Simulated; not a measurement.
# How long does B3LYP take for Si2NH8F?

Si2NH8F has 12 atoms, and is taken here as neutral and with spin multiplicity 1. A geometry optimisation at the B3LYP-D4/6-31G* level (84 basis functions) finished in 40 s, on 2 threads of an Arm Neoverse V1. Every run below took under a minute.

Neighbour distances at the start: Si–F 1.61 Å, Si–N 1.75 Å, Si–H 1.48 to 1.50 Å, N–H 1.02 to 1.03 Å. No bond of normal length joins SiH3F and SiNH5, which come within 2.12 Å. Geometry optimisation, computed with an electronic-structure code. Settings: 6-31G* (84 functions). B3LYP-D4 took 40 s on 2 threads of an Arm Neoverse V1. Result: energy −738.45988 hartree, dipole 1.07 D.

Neighbour distances at the start: Si–F 1.60 Å, Si–N 1.74 Å, Si–H 1.47 to 1.48 Å, N–H 1.00 to 1.02 Å. No bond of normal length joins SiH3F and SiNH5, which come within 2.13 Å. Geometry optimisation, run with an electronic-structure code. Settings: 6-31G* (84 functions). HF took 24 s on 1 thread of an Arm Neoverse V2. Result: energy −736.43660 hartree, dipole 1.05 D.

The B3LYP-D4 run was launched with `dft run input.yaml --threads 2 --pin off --max-ram 3072MiB --backend cpu --events-out ev --progress --plain --runs-dir out`.

Each time is the wall time of a single run on a shared host, where other jobs can slow it. The program was a development build of December 2026, and later builds may differ in speed. Unless noted, its times include a search for a lower state from other starts. The results hold for the settings shown, and need not be converged.
